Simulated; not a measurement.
# The cost of calculations on C2H7B2

C2H7B2 (SMILES BC[B+]C) has 11 atoms, and is taken here with a charge of +1 and with spin multiplicity 3, which need not be its ground state. A run at the PBE0/def2-TZVPD level (211 basis functions) took 13 s, on 2 threads of an Arm Neoverse V1.

Neighbour distances: B–C 1.46 to 1.61 Å, C–H 1.10 to 1.12 Å, B–H 1.20 Å. Single point, run with an electronic-structure code. Settings: def2-TZVPD (211 functions); unrestricted. PBE0 took 13 s on 2 threads of an Arm Neoverse V1. Result: energy −129.48803 hartree.

Another geometry was used too. Neighbour distances: B–C 1.46 to 1.61 Å, C–H 1.09 to 1.10 Å, B–H 1.16 Å. Single point, run with an electronic-structure code. Settings: def2-SVP (91 functions); unrestricted; no search from other starts. r²SCAN-D4 took 2.9 s on 2 threads of an Arm Neoverse V1. Result: energy −129.44163 hartree.

The PBE0/def2-TZVPD run was launched with `dft run input.yaml --threads 2 --pin off --max-ram 4350MiB --events-out events.jsonl --progress --plain --runs-dir runs`.

Times are wall-clock times, each measured once on a shared host, where other jobs can slow it. The program was a development build of December 2026, and later builds may differ in speed. Unless noted, its times include a search for a lower state from other starts. The results hold for the settings shown, and need not be converged.
